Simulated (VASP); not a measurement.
# PrTiGe: results and run times by method

The system is a crystal of composition PrTiGe. A run at the r²SCAN level (6 atoms, 6×6×3 k mesh) finished in 19 min in VASP, with 4 MPI ranks on an Intel Xeon Platinum 8559C (Emerald Rapids).

Cell: 6 atoms, space group P4/nmm, edges of 4.093, 4.093 and 7.826 Å, angles of 90°, 21.85 Å³ per atom. Single point with forces, stress and populations, computed with VASP 6.6.1. Settings: plane waves to 600 eV with PAW (Ge_d, Pr, Ti_sv); a 6×6×3 k mesh; noncollinear spin. PBEsol+SOC took 53 min with 1 MPI rank on an AMD EPYC (Zen 5). Result: pressure −2.1 GPa, largest force 0.167 eV/Å.

Another cell: 6 atoms, space group P4/nmm, edges of 3.833, 3.833 and 7.612 Å, angles of 90°, 18.64 Å³ per atom. Single point with forces, stress, populations and fields on a grid, run with VASP 6.6.1. Settings: plane waves to 800 eV with PAW (Ge_d, Pr, Ti_sv); a 6×6×3 k mesh; spin-polarised. r²SCAN took 19 min with 4 MPI ranks on an Intel Xeon Platinum 8559C (Emerald Rapids). Result: no gap, pressure 20.2 GPa, largest force 0.051 eV/Å, net moment 3.29 μB.

The time of r²SCAN includes a first step with PBE, which took 7.8 min.

Each step of the r²SCAN run was launched with `mpirun -np 4 vasp_std > vasp.out`.

Each time is the wall time of a single run on a shared host, where other jobs can slow it. Some runs may not have reached the lowest state. The results hold for the settings shown, and need not be converged.
